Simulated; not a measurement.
# What PBE and CCSD(T) cost for Te5

Te5 has 5 atoms, and is taken here with a charge of +1 and with spin multiplicity 2. A run at the CCSD(T)/def2-SVP level (130 basis functions) finished in 70 s, on 4 threads of an AMD EPYC 9R45 (Zen 5), building on an earlier run. Every run below took under five minutes.

Neighbour distances: Te–Te 2.59 to 2.79 Å. Single points, computed with an electronic-structure code. Settings: unrestricted; no search from other starts; core potential; started from an earlier run. Each one ran with 4 threads of an AMD EPYC 9R45 (Zen 5).

| Method | Basis | Energy (hartree) | Correlation energy (hartree) | Wall time | Notes |
| --- | --- | --- | --- | --- | --- |
| PBE-D4 | def2-TZVP (250 functions) | −1339.98360 | – | 2.8 s | also forces |
| revPBE-D4 | def2-TZVP (250 functions) | −1340.24397 | – | 2.4 s |  |
| r²SCAN-D4 | def2-TZVP (250 functions) | −1340.51207 | – | 4.9 s |  |
| B3LYP-D4 | def2-TZVP (250 functions) | −1340.43523 | – | 5.5 s |  |
| PBE0-D4 | def2-TZVP (250 functions) | −1340.04051 | – | 5.5 s |  |
| r²SCANh-D4 | def2-TZVP (250 functions) | −1340.44839 | – | 10 s |  |
| MP2 | def2-TZVP (250 functions) | −1337.10199 | −2.22560 | 7.5 s | 20 frozen orbitals |
| CCSD(T) | def2-SVP (130 functions) | −1335.41969 | −0.60478 | 70 s | 20 frozen orbitals |

No ratio to PBE-D4/def2-TZVP is drawn for the higher levels, since the runs differ in settings. ⟨S²⟩ of the unrestricted determinant reaches 1.77, against 0.75 for a pure spin state.

The CCSD(T)/def2-SVP run was launched with `dft run in.yaml --threads 4 --pin off --events-out ev --progress --plain --max-ram 4787MiB`.

Each time is the wall time of a single run on a shared host, where other jobs can slow it. The times of the program are those of a development build of December 2026. Results belong to these settings; their convergence is not shown here.
